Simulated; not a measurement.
# What HF and r²SCAN cost for C3H11AlGeO

C3H11AlGeO has 17 atoms, and is taken here as neutral and with spin multiplicity 1. A run at the r²SCAN-D4/def2-SVP level (161 basis functions) took 3.9 s, on 2 threads of an Arm Neoverse V2.

Neighbour distances include: Ge–C 1.97 Å, Al–O 1.84 Å, Al–C 1.99 to 2.02 Å, C–O 1.41 to 1.49 Å. Single points, run with an electronic-structure code. Each run used 2 threads of an Arm Neoverse V2.

| Method | Basis | Energy (hartree) | HOMO–LUMO gap (eV) | Wall time | Notes |
| --- | --- | --- | --- | --- | --- |
| r²SCAN-D4 | def2-SVP (161 functions) | −2514.92453 | 6.15 | 3.9 s | no search from other starts |
| HF | STO-3G (58 functions) | −2483.26872 | – | 0.36 s |  |

No ratio is drawn from the two times, since the runs differ in settings.

The r²SCAN-D4/def2-SVP run was launched with `dft run input.yaml --threads 2 --pin off --max-ram 5220MiB --events-out events.jsonl --progress --plain --runs-dir runs`.

Times are wall-clock times, each measured once on a shared host, where other jobs can slow it. The times of the program are those of a development build of December 2026. Unless noted, its times include a search for a lower state from other starts. The results hold for the settings shown, and need not be converged.
